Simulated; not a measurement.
# Timings for TiH3: PBE, PBE0 and more

TiH3 has 4 atoms, and is taken here with a charge of −1 and with spin multiplicity 1. A run at the PBE0-D4/def2-TZVPD level (75 basis functions) took 0.25 s, on 4 threads of an AMD EPYC 9R45 (Zen 5). Every run below took under ten seconds.

Neighbour distances: Ti–H 1.73 Å. Single points, run with an electronic-structure code. Settings: def2-TZVPD (75 functions); no search from other starts. Each run used 4 threads of an AMD EPYC 9R45 (Zen 5).

| Method | Energy (hartree) | HOMO–LUMO gap (eV) | Wall time | Notes |
| --- | --- | --- | --- | --- |
| PBE-D4 | −850.92799 | 0.17 | 0.20 s | started from an earlier run |
| r²SCAN-D4 | −851.11580 | 0.59 | 0.40 s | started from an earlier run |
| PBE0-D4 | −850.94435 | 2.01 | 0.25 s |  |

No ratio to PBE-D4 is drawn for r²SCAN-D4 or PBE0-D4, because of different settings or a start from an earlier run. The highest filled level lies above zero in at least one run, where the extra charge is then held only by the finite basis.

The PBE0-D4 run was launched with `dft run in.yaml --threads 4 --pin off --events-out ev --progress --plain --max-ram 3916MiB`.

Times are wall-clock times, each measured once on a shared host, where other jobs can slow it. The times of the program are those of a development build of December 2026. The results hold for the settings shown, and need not be converged.
